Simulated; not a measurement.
# What PBE and PBE0 cost for C12H10S2

C12H10S2 has 24 atoms, and is taken here with a charge of +1 and with spin multiplicity 2. A run at the PBE0-D4/def2-SVP level (254 basis functions) needed 8.5 s, on 4 threads of an Intel Xeon 6975P-C (Granite Rapids).

Neighbour distances: C–S 1.72 to 1.75 Å, C–C 1.35 to 1.45 Å, C–H 1.09 to 1.10 Å. Single points, run with an electronic-structure code. Settings: def2-SVP (254 functions); unrestricted; no search from other starts. Hardware for each run: 4 threads of an Intel Xeon 6975P-C (Granite Rapids).
- PBE-D4 (started from an earlier run): 4.0 s; energy −1257.91152 hartree
- PBE0-D4: 8.5 s; energy −1258.00392 hartree
- r²SCAN0-D4 (started from an earlier run): 12 s; energy −1258.42240 hartree

No ratio to PBE-D4 is drawn for PBE0-D4 or r²SCAN0-D4, because of different settings or a start from an earlier run.

The starting geometry is the same as above. Geometry optimisation, run with an electronic-structure code. Settings: def2-SVP (254 functions); unrestricted; no search from other starts. r²SCAN-D4 took 34 s on 4 threads of an Intel Xeon 6975P-C (Granite Rapids). Result: energy −1258.49706 hartree.

The PBE0-D4 run was launched with `dft run in.yaml --threads 4 --pin off --events-out ev --progress --plain --max-ram 6963MiB`.

Each time is the wall time of a single run on a shared host, where other jobs can slow it. The program was a development build of December 2026, and later builds may differ in speed. The results hold for the settings shown, and need not be converged.
